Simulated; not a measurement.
# What r²SCAN and ωB97M-V cost for C2H4BCl

C2H4BCl (SMILES BC(=C)Cl) has 8 atoms, and is taken here as neutral and with spin multiplicity 3, which need not be its ground state. A run at the ωB97M-V/6-31G* level (68 basis functions) took 8.5 s, on 2 threads of an Arm Neoverse V1. Every run below took under ten seconds.

Neighbour distances include: C–Cl 1.74 Å, C–C 1.34 Å, B–C 1.54 Å, C–H 1.08 Å. Single point, computed with an electronic-structure code. Settings: 6-31G* (68 functions); unrestricted. ωB97M-V took 8.5 s on 2 threads of an Arm Neoverse V1. Result: energy −563.39668 hartree.

Another geometry was used too. Neighbour distances include: C–Cl 1.75 Å, C–C 1.34 Å, B–C 1.54 Å, C–H 1.08 Å. Single point, run with an electronic-structure code. Settings: def2-SVP (80 functions); unrestricted; no search from other starts. r²SCAN-D4 took 3.6 s on 2 threads of an Intel Xeon at 2.5 GHz (Skylake/Cascade Lake). Result: energy −563.19145 hartree.

The ωB97M-V/6-31G* run was launched with `dft run in.yaml --threads 2 --pin off --events-out ev --progress --plain --max-ram 4352MiB`.

Each time is the wall time of a single run on a shared host, where other jobs can slow it. The program was a development build of December 2026, and later builds may differ in speed. Unless noted, its times include a search for a lower state from other starts. The results hold for the settings shown, and need not be converged.
